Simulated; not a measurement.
# The cost of calculations on K3LaP2S8

The system is a periodic cell of composition K3LaP2S8. A run at the r²SCAN level (56 atoms, 3×2×3 k mesh) finished in 3.6 min, on 4 threads of an Intel Xeon Platinum 8259CL (Cascade Lake). Every run below took under five minutes.

Cell: 56 atoms, space group P2_1/c, edges of 9.292, 17.381 and 9.711 Å, angles of 90°, 90.6° and 90°, 28.01 Å³ per atom. Single points with forces, stress, populations and field gradients, run with an electronic-structure code. Settings: a 3×2×3 k mesh; no spin polarisation. Each one ran with 4 threads of an Intel Xeon Platinum 8259CL (Cascade Lake).

| Method | Basis | Gap (eV) | Pressure (GPa) | Largest force (eV/Å) | Wall time |
| --- | --- | --- | --- | --- | --- |
| PBE | PAW, 420 eV | 2.50 | 0.2 | 0.096 | 2.0 min |
| r²SCAN | PAW, 500 eV | 2.89 | −0.8 | 0.197 | 3.6 min |

No ratio is drawn from the two times, since the runs differ in settings.

The r²SCAN run was launched with `dft run input.yaml --threads 4 --pin off --max-ram 8192MiB --backend cpu --events-out ev --progress --plain --runs-dir out`.

Each time is the wall time of a single run on a host shared with other jobs, which makes it rough. The times of the program are those of a development build of December 2026. Gaps are read on the k mesh, which can miss the band edges. The results hold for the settings shown, and need not be converged.
